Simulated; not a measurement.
# How long does r²SCAN take for CH6BInSi?

CH6BInSi has 10 atoms, and is taken here as neutral and with spin multiplicity 1. A run at the r²SCAN-D4/def2-SVP level (102 basis functions) finished in 1.9 s, on 2 threads of an Intel Xeon Platinum 8259CL (Cascade Lake). Every run below took under ten seconds.

Neighbour distances include: Si–C 1.90 Å, B–C 1.38 Å, In–H 2.13 Å, Si–H 1.47 to 1.48 Å. No bond of normal length joins CH5BSi and InH, which come within 3.21 Å. Single points, run with an electronic-structure code. Hardware for each run: 2 threads of an Intel Xeon Platinum 8259CL (Cascade Lake).

| Method | Basis | Energy (hartree) | HOMO–LUMO gap (eV) | Wall time | Notes |
| --- | --- | --- | --- | --- | --- |
| r²SCAN-D4 | def2-SVP (102 functions) | −545.93834 | 2.12 | 1.9 s | no search from other starts; core potential |
| HF | STO-3G (52 functions) | −6033.53639 | – | 0.66 s |  |

No ratio is drawn from the two times, since the runs differ in settings.

The r²SCAN-D4/def2-SVP run was launched with `dft run input.yaml --threads 2 --pin off --max-ram 4350MiB --events-out events.jsonl --progress --plain --runs-dir runs`.

Each time is the wall time of a single run on a shared host, where other jobs can slow it. The times of the program are those of a development build of December 2026. Unless noted, its times include a search for a lower state from other starts. The results hold for the settings shown, and need not be converged.
